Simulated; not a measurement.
# What PBEsol and r²SCAN cost for Cu12InAl3

The system is a crystal of composition Cu12InAl3. A relaxation of cell and atoms at the r²SCAN level (16 atoms, 8×8×8 k mesh) needed 5.2 min, on 2 threads of an Arm Neoverse V2. Every run below took under ten minutes.

Starting cell: 16 atoms, space group Im-3m, edges of 6.380 Å, angles of 109.5°, 12.50 Å³ per atom. Relaxation of cell and atoms, run with an electronic-structure code. Further output: fields on a grid. Settings: plane waves to 500 eV with PAW; an 8×8×8 k mesh; no spin polarisation. r²SCAN took 5.2 min on 2 threads of an Arm Neoverse V2. Result: relaxed volume 12.52 Å³/atom, no gap.

Starting cell: 16 atoms, space group Im-3m, edges of 6.359 Å, angles of 109.5°, 12.37 Å³ per atom. Relaxation of cell and atoms, run with an electronic-structure code. Settings: plane waves to 420 eV with PAW; an 8×8×8 k mesh; no spin polarisation. PBEsol took 5.6 min on 2 threads of an Intel Xeon at 2.5 GHz (Skylake/Cascade Lake). Result: relaxed volume 12.39 Å³/atom, no gap.

The r²SCAN run was launched with `dft run input.yaml --threads 2 --pin off --max-ram 5120MiB --backend cpu --events-out ev --progress --plain --runs-dir out`.

Each time is the wall time of a single run on a host shared with other jobs, which makes it rough. The program was a development build of December 2026, and later builds may differ in speed. The results hold for the settings shown, and need not be converged.
